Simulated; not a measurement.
# C2H7BZn: results and run times by method

C2H7BZn has 11 atoms, and is taken here as neutral and with spin multiplicity 1. A run at the CCSD(T)/def2-SVP level (108 basis functions) needed 16 s, on 2 threads of an Arm Neoverse V1. Every run below took under a minute.

Neighbour distances include: Zn–C 2.16 Å, Zn–B 2.10 Å, C–C 1.52 Å, B–C 1.56 to 1.78 Å. Single points, computed with an electronic-structure code. Hardware for each run: 2 threads of an Arm Neoverse V1.
- MP2 (def2-TZVPP, 255 functions; 8 frozen orbitals): 7.2 s; energy −1883.60950 hartree, correlation energy −1.32585 hartree
- CCSD(T) (def2-SVP, 108 functions; 8 frozen orbitals): 16 s; energy −1882.74772 hartree, correlation energy −0.81829 hartree

No ratio is drawn from the two times, since the runs differ in settings.

Another geometry was used too. Neighbour distances include: Zn–C 2.12 Å, Zn–B 2.17 Å, C–C 1.52 Å, B–C 1.56 to 1.91 Å. Single point, run with an electronic-structure code. Settings: def2-SVP (108 functions); no search from other starts. r²SCAN-D4 took 2.3 s on 2 threads of an Arm Neoverse V1. Result: energy −1884.21796 hartree.

The CCSD(T)/def2-SVP run was launched with `dft run input.yaml --threads 2 --pin off --max-ram 4350MiB --events-out events.jsonl --progress --plain --runs-dir runs`.

Each time is the wall time of a single run on a shared host, where other jobs can slow it. The times of the program are those of a development build of December 2026. Unless noted, its times include a search for a lower state from other starts. Results belong to these settings; their convergence is not shown here.
